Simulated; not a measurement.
# Timings for BeSiP2: PBE, HSE06 and more

The system is a crystal of composition BeSiP2. A run at the HSE06 level (8 atoms, 4×2×4 k mesh) took 28 s, on one NVIDIA H100 GPU and 2 threads of an AMD EPYC 7R13 (Zen 3).

Cell: 8 atoms, space group Pmn2_1, edges of 3.631, 7.233 and 5.104 Å, angles of 90°, 16.75 Å³ per atom. Single points with forces and stress, computed with an electronic-structure code. Settings: no spin polarisation.

| Method | Basis | k mesh | Gap (eV) | Pressure (GPa) | Largest force (eV/Å) | Wall time | Hardware | Notes |
| --- | --- | --- | --- | --- | --- | --- | --- | --- |
| PBE | PAW, 420 eV | 8×4×6 | 0.35 | 1.1 | 0.215 | 14 s | 2 threads, AMD EPYC 7R13 (Zen 3) | also bands on a path |
| r²SCAN | PAW, 500 eV | 6×4×4 | 0.56 | 0.0 | 0.002 | 15 s | 2 threads, Arm Neoverse V1 |  |
| HSE06 | PAW, 420 eV | 4×2×4 | 0.98 | −0.4 | 0.043 | 28 s | 1 × NVIDIA H100 + 2 threads, AMD EPYC 7R13 (Zen 3) | also bands on a path |
| PBE0 | PAW, 420 eV | 4×2×4 | 1.67 | −0.5 | 0.060 | 26 s | 1 × NVIDIA H100 + 2 threads, AMD EPYC 7R13 (Zen 3) | also bands on a path and fields on a grid |

No ratio to PBE is drawn for r²SCAN, HSE06 or PBE0, since the runs differ in hardware and settings.

Starting cell: 8 atoms, space group Pmn2_1, edges of 3.641, 7.250 and 5.120 Å, angles of 90°, 16.89 Å³ per atom. Relaxation of cell and atoms, run with an electronic-structure code. Settings: plane waves to 500 eV with PAW; a 6×4×4 k mesh; no spin polarisation. r²SCAN took 34 s on 2 threads of an AMD EPYC 7R13 (Zen 3). Result: relaxed volume 16.75 Å³/atom, gap 0.55 eV.

The r²SCAN (relaxation) run was launched with `dft run input.yaml --threads 2 --pin off --max-ram 20275MiB --backend cpu --events-out ev --progress --plain --runs-dir out`.

Times are wall-clock times, each measured once on a shared host, where other jobs can slow it. Other jobs may have used the GPU too. The program was a development build of December 2026, and later builds may differ in speed. Gaps are read on the k mesh, which can miss the band edges. The results hold for the settings shown, and need not be converged.
